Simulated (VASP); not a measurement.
# Timings for TlF: revPBE and r²SCAN

The system is TlF in a periodic box. A relaxation of the atoms at the r²SCAN-D3(BJ) level (2 atoms, 1×1×1 k mesh) needed 8.1 min in VASP, with 1 MPI rank on an Intel Xeon 6975P-C (Granite Rapids).

Starting cell: 2 atoms, edges of 9.000, 9.000 and 12.000 Å, angles of 90°. Relaxations of the atoms, run with VASP 6.6.1. Settings: plane waves to 520 eV with PAW (F, Tl_d); a 1×1×1 k mesh; no spin polarisation. Each one ran with 1 MPI rank on an Intel Xeon 6975P-C (Granite Rapids).

| Method | Gap (eV) | Wall time |
| --- | --- | --- |
| revPBE | 4.40 | 2.0 min |
| r²SCAN-D3(BJ) | 5.05 | 8.1 min |

No ratio is drawn from the two times, since the runs differ in settings. The gap is 0.65 eV wider with r²SCAN-D3(BJ) than with revPBE.

The r²SCAN-D3(BJ) run was launched with `mpirun -np 1 vasp_gam > vasp.out`.

Each time is the wall time of a single run on a host shared with other jobs, which makes it rough. Gaps lie between the cell's highest filled and lowest empty level on the k mesh. The results hold for the settings shown, and need not be converged.
